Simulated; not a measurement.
What LDA and HSE06 cost for PtSeS

The system is a periodic cell of composition PtSeS. A run at the HSE06 level (12 atoms, 4×4×4 k mesh) needed 11 min, on 4 threads of an Arm Neoverse V2.

Cell: 12 atoms, space group P1, edges of 5.751, 5.746 and 7.251 Å, angles of 108.5°, 108.3° and 101.8°, 16.92 Å³ per atom. Single points with forces, stress and bands on a path, computed with an electronic-structure code. Settings: plane waves to 420 eV with PAW; no spin polarisation.

Method      k mesh  Gap (eV)  Pressure (GPa)  Largest force (eV/Å)  Wall time  Hardware                          Notes
LDA-D3(BJ)  8×8×6   none      0.0             0.001                 76 s       4 threads, AMD EPYC 9R45 (Zen 5)  also DOS and fields on a grid
HSE06       4×4×4   none      9.0             0.319                 11 min     4 threads, Arm Neoverse V2

No ratio is drawn from the two times, since the runs differ in hardware and settings.

The HSE06 run was launched with:
    dft run input.yaml --threads 4 --pin off --max-ram 10240MiB --backend cpu --events-out ev --progress --plain --runs-dir out

Each time is the wall time of a single run on a host shared with other jobs, which makes it rough. The program was a development build of December 2026, and later builds may differ in speed. The results hold for the settings shown, and need not be converged.
